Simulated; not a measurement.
# CH5GeO: results and run times by method

CH5GeO has 8 atoms, and is taken here with a charge of −1 and with spin multiplicity 1. A run at the LC-ωPBE/aug-cc-pVTZ level (266 basis functions) finished in 3.7 s, on 4 threads of an Arm Neoverse V1. Every run below took under ten seconds.

Neighbour distances: Ge–O 1.86 Å, C–O 1.36 Å, Ge–H 1.40 to 1.78 Å, C–H 0.96 to 1.17 Å. The geometry need not be a minimum. Single point, run with an electronic-structure code. Settings: def2-TZVP (140 functions). B97 took 2.7 s on 4 threads of an Arm Neoverse V1. Result: energy −2193.15862 hartree.

Another geometry was used too. Neighbour distances: Ge–O 1.74 Å, C–O 1.47 Å, Ge–H 1.53 to 1.55 Å, C–H 1.06 to 1.11 Å. The geometry need not be a minimum. Single point, run with an electronic-structure code. Settings: aug-cc-pVTZ (266 functions). LC-ωPBE took 3.7 s on 4 threads of an Arm Neoverse V1. Result: energy −2193.06883 hartree.

The LC-ωPBE/aug-cc-pVTZ run was launched with `dft run in.yaml --threads 4 --pin off --events-out ev --progress --plain --max-ram 10444MiB`.

Times are wall-clock times, each measured once on a host shared with other jobs, which makes it rough. The times of the program are those of a development build of December 2026. Unless noted, its times include a search for a lower state from other starts. The results hold for the settings shown, and need not be converged.
